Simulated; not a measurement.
# What PBE and CCSD(T) cost for CH3BrClInO

CH3BrClInO has 8 atoms, and is taken here with a charge of +1 and with spin multiplicity 2. A run at the CCSD(T)/def2-TZVPP level (244 basis functions) finished in 65 s, on one NVIDIA H100 GPU and 2 threads of an AMD EPYC 7R13 (Zen 3). Every run below took under five minutes.

Neighbour distances include: In–Br 2.45 Å, In–Cl 2.29 Å, In–O 1.96 Å, C–O 1.41 Å. Single points, run with an electronic-structure code. Settings: unrestricted; core potential.

| Method | Basis | Energy (hartree) | Correlation energy (hartree) | Wall time | Hardware | Notes |
| --- | --- | --- | --- | --- | --- | --- |
| PBE-D4 | def2-TZVPP (244 functions) | −3338.74211 | – | 58 s | 2 threads, AMD EPYC 7R13 (Zen 3) |  |
| r²SCAN-D4 | def2-TZVPP (244 functions) | −3339.40406 | – | 2.4 min | 2 threads, AMD EPYC 7R13 (Zen 3) |  |
| B3LYP-D4 | def2-TZVPP (244 functions) | −3339.54928 | – | 94 s | 2 threads, AMD EPYC 7R13 (Zen 3) |  |
| PBE0-D4 | def2-TZVPP (244 functions) | −3338.85562 | – | 99 s | 2 threads, AMD EPYC 7R13 (Zen 3) |  |
| ωB97M-V | def2-TZVPP (244 functions) | −3339.16030 | – | 2.8 min | 2 threads, AMD EPYC 7R13 (Zen 3) |  |
| B2PLYP | def2-TZVPP (244 functions) | −3338.60967 | – | 2.2 min | 2 threads, AMD EPYC 7R13 (Zen 3) | 20 frozen orbitals |
| MP2 | def2-QZVPP (445 functions) | −3337.15873 | −1.63361 | 58 s | 1 × NVIDIA H100 + 2 threads, AMD EPYC 7R13 (Zen 3) | 20 frozen orbitals |
| CCSD(T) | def2-TZVPP (244 functions) | −3336.61927 | −1.16344 | 65 s | 1 × NVIDIA H100 + 2 threads, AMD EPYC 7R13 (Zen 3) | 20 frozen orbitals |

No ratio to PBE-D4/def2-TZVPP is drawn for the higher levels, because of different hardware or settings or searches for a lower state.

The CCSD(T)/def2-TZVPP run was launched with `dft run in.yaml --threads 2 --pin off --events-out ev --progress --plain --max-ram 22528MiB --backend cuda --devices 0, --max-vram 18GiB`.

Times are wall-clock times, each measured once on a shared host, where other jobs can slow it. Other jobs may have used the GPU too. The program was a development build of December 2026, and later builds may differ in speed. Unless noted, its times include a search for a lower state from other starts. Results belong to these settings; their convergence is not shown here.
